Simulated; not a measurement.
# C4H9FSSi: results and run times by method

C4H9FSSi (SMILES FC[Si]1(S)CCC1) has 16 atoms, and is taken here as neutral and with spin multiplicity 1. A run at the CCSD(T)/def2-SVP level (151 basis functions) needed 32 s, on 4 threads of an Arm Neoverse V1. Every run below took under a minute.

Neighbour distances include: Si–S 2.16 Å, Si–C 1.89 to 1.90 Å, C–F 1.40 Å, C–C 1.56 Å. Single points, run with an electronic-structure code. Hardware for each run: 4 threads of an Arm Neoverse V1.
- MP2 (def2-TZVPP, 365 functions; 15 frozen orbitals): 11 s; energy −943.97828 hartree, correlation energy −1.22800 hartree
- CCSD(T) (def2-SVP, 151 functions; 15 frozen orbitals): 32 s; energy −943.28320 hartree, correlation energy −1.07369 hartree

No ratio is drawn from the two times, since the runs differ in settings.

Another geometry was used too. Neighbour distances include: Si–S 2.16 Å, Si–C 1.91 Å, C–F 1.38 Å, C–C 1.54 Å. Single point, computed with an electronic-structure code. Settings: def2-SVP (151 functions); no search from other starts. r²SCAN-D4 took 2.3 s on 4 threads of an Arm Neoverse V1. Result: energy −944.77913 hartree.

The CCSD(T)/def2-SVP run was launched with `dft run input.yaml --threads 4 --pin off --max-ram 7830MiB --events-out events.jsonl --progress --plain --runs-dir runs`.

Times are wall-clock times, each measured once on a host shared with other jobs, which makes it rough. The times of the program are those of a development build of December 2026. Unless noted, its times include a search for a lower state from other starts. The results hold for the settings shown, and need not be converged.
